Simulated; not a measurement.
# EuAu5Cd: results and run times by method

The system is a periodic cell of composition EuAu5Cd. A run at the r²SCAN level (21 atoms, 3×3×3 k mesh) needed 77 s, on 8 threads of an Intel Xeon 6975P-C (Granite Rapids).

Cell: 21 atoms, edges of 7.120, 7.120 and 9.514 Å, angles of 68.4°, 68.4° and 89.9°, 19.61 Å³ per atom. Single point with forces, stress, populations and fields on a grid, computed with an electronic-structure code. Settings: plane waves to 420 eV with PAW; a 3×3×3 k mesh; spin-polarised. PBEsol took 1.8 min on 8 threads of an Arm Neoverse V2. Result: no gap, pressure 0.0 GPa, largest force 0.028 eV/Å, net moment 20.52 μB.

Another cell: 21 atoms, space group C2, edges of 7.217, 7.217 and 9.593 Å, angles of 68.4°, 68.4° and 89.9°, 20.32 Å³ per atom. Single point with forces, stress, populations and fields on a grid, run with an electronic-structure code. Settings: plane waves to 500 eV with PAW; a 3×3×3 k mesh; spin-polarised. r²SCAN took 77 s on 8 threads of an Intel Xeon 6975P-C (Granite Rapids). Result: no gap, pressure 0.1 GPa, largest force 0.048 eV/Å, net moment 21.03 μB.

The r²SCAN run was launched with `dft run input.yaml --threads 8 --pin off --max-ram 14336MiB --backend cpu --events-out ev --progress --plain --runs-dir out`.

Each time is the wall time of a single run on a shared host, where other jobs can slow it. The times of the program are those of a development build of December 2026. Some runs may not have reached the lowest state. Results belong to these settings; their convergence is not shown here.
